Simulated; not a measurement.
Mg3: results and run times by method

Mg3 has 3 atoms, and is taken here with a charge of −1 and with spin multiplicity 2. A run at the CCSD(T)/def2-TZVPPD level (105 basis functions) finished in 13 s, on 4 threads of an Arm Neoverse V1, building on an earlier run. Every run below took under a minute.

Neighbour distances: Mg–Mg 3.03 Å. Single points, run with an electronic-structure code. Settings: unrestricted. Each run used 4 threads of an Arm Neoverse V1.

Method   Basis                        Energy (hartree)  Correlation energy (hartree)  Wall time  Notes
LDA      def2-TZVPD (105 functions)   −597.41761        –                             0.60 s     no search from other starts; started from an earlier run
PBE      def2-TZVPD (105 functions)   −599.87947        –                             1.2 s      no search from other starts; started from an earlier run
r²SCAN   def2-TZVPD (105 functions)   −600.15693        –                             4.1 s      no search from other starts; started from an earlier run
HF       6-31G (39 functions)         −598.76605        –                             0.25 s     no search from other starts
LC-ωPBE  def2-TZVPD (105 functions)   −599.98371        –                             4.4 s      no search from other starts; started from an earlier run
PBE0     def2-TZVPD (105 functions)   −599.92897        –                             8.0 s      started from an earlier run; also forces
ωB97M-V  def2-TZVPD (105 functions)   −600.19609        –                             15 s       no search from other starts; started from an earlier run
B2PLYP   def2-TZVPD (105 functions)   −600.03418        –                             2.6 s      3 frozen orbitals; no search from other starts; started from an earlier run
MP2      def2-TZVPD (105 functions)   −599.39275        −0.58204                      1.4 s      3 frozen orbitals; no search from other starts; started from an earlier run
RPA@PBE  def2-TZVPD (105 functions)   −599.73686        −0.94801                      1.9 s      3 frozen orbitals; no search from other starts; started from an earlier run
CCSD(T)  def2-TZVPPD (105 functions)  −599.45571        −0.64500                      13 s       3 frozen orbitals; no search from other starts; started from an earlier run

No ratio to PBE/def2-TZVPD is drawn for the higher levels, because of different settings or a start from an earlier run. The highest filled level lies above zero in at least one run, where the extra charge is then held only by the finite basis. ⟨S²⟩ of the unrestricted determinant reaches 1.48, against 0.75 for a pure spin state. The T1 diagnostic reaches 0.059, so coupled cluster is less dependable here than usual.

The CCSD(T)/def2-TZVPPD run was launched with:
    dft run in.yaml --threads 4 --pin off --events-out ev --progress --plain --max-ram 3916MiB

Each time is the wall time of a single run on a host shared with other jobs, which makes it rough. The program was a development build of December 2026, and later builds may differ in speed. Unless noted, its times include a search for a lower state from other starts. The results hold for the settings shown, and need not be converged.
